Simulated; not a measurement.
How long does CCSD(T) take for C3H4AlF?

C3H4AlF (SMILES CC#[C][AlH][F]) has 9 atoms, and is taken here as neutral and with spin multiplicity 1. A run at the CCSD(T)/def2-SVP level (94 basis functions) needed 5.4 s, on 2 threads of an Intel Xeon Platinum 8375C (Ice Lake). Every run below took under ten seconds.

Neighbour distances include: Al–F 1.67 Å, Al–C 1.89 Å, C–C 1.23 to 1.45 Å, Al–H 1.57 Å. Single points, computed with an electronic-structure code. Each run used 2 threads of an Intel Xeon Platinum 8375C (Ice Lake).

Method   Basis                       Energy (hartree)  Correlation energy (hartree)  HOMO–LUMO gap (eV)  Dipole (D)  Wall time  Notes
PBE0     def2-TZVPD (230 functions)  −458.76371        –                             6.51                3.08        6.9 s      also forces
MP2      def2-TZVPP (222 functions)  −458.22368        −0.79728                      –                   –           4.2 s      9 frozen orbitals
CCSD(T)  def2-SVP (94 functions)     −457.77216        −0.68923                      –                   –           5.4 s      9 frozen orbitals

No ratio to PBE0/def2-TZVPD is drawn for MP2/def2-TZVPP or CCSD(T)/def2-SVP, since the runs differ in settings.

Another geometry was used too. Neighbour distances include: Al–F 1.65 Å, Al–C 1.93 Å, C–C 1.22 to 1.45 Å, Al–H 1.52 Å. Single point, run with an electronic-structure code. Settings: def2-SVP (94 functions); no search from other starts. r²SCAN-D4 took 2.4 s on 2 threads of an Intel Xeon Platinum 8375C (Ice Lake). Result: energy −458.63513 hartree.

The CCSD(T)/def2-SVP run was launched with:
    dft run input.yaml --threads 2 --pin off --max-ram 4350MiB --events-out events.jsonl --progress --plain --runs-dir runs

Each time is the wall time of a single run on a host shared with other jobs, which makes it rough. The times of the program are those of a development build of December 2026. Unless noted, its times include a search for a lower state from other starts. Results belong to these settings; their convergence is not shown here.
